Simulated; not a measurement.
# How long does CAM-B3LYP take for CH6ClNSi2?

CH6ClNSi2 (SMILES [SiH3]N=C([SiH3])Cl) has 11 atoms, and is taken here as neutral and with spin multiplicity 3, which need not be its ground state. A run at the CAM-B3LYP/6-31++G** level (138 basis functions) finished in 11 s, on 4 threads of an AMD EPYC 7B13 (Zen 3).

Neighbour distances include: C–Cl 1.81 Å, Si–N 1.73 Å, Si–C 1.90 Å, C–N 1.23 Å. Single point with forces, run with an electronic-structure code. Settings: cc-pVTZ (246 functions); unrestricted. wPBEh took 29 s on 4 threads of an AMD EPYC 7B13 (Zen 3). Result: energy −1135.13722 hartree, dipole 2.10 D.

Another geometry was used too. Neighbour distances include: C–Cl 2.02 Å, Si–N 1.94 Å, Si–C 2.13 Å, C–N 1.38 Å. The geometry need not be a minimum. Single point with forces, computed with an electronic-structure code. Settings: 6-31++G** (138 functions); unrestricted. CAM-B3LYP took 11 s on 4 threads of an AMD EPYC 7B13 (Zen 3). Result: energy −1135.34319 hartree, dipole 4.14 D.

The CAM-B3LYP/6-31++G** run was launched with `dft run in.yaml --threads 4 --pin off --events-out ev --progress --plain --max-ram 10444MiB`.

Times are wall-clock times, each measured once on a host shared with other jobs, which makes it rough. The times of the program are those of a development build of December 2026. Unless noted, its times include a search for a lower state from other starts. Results belong to these settings; their convergence is not shown here.
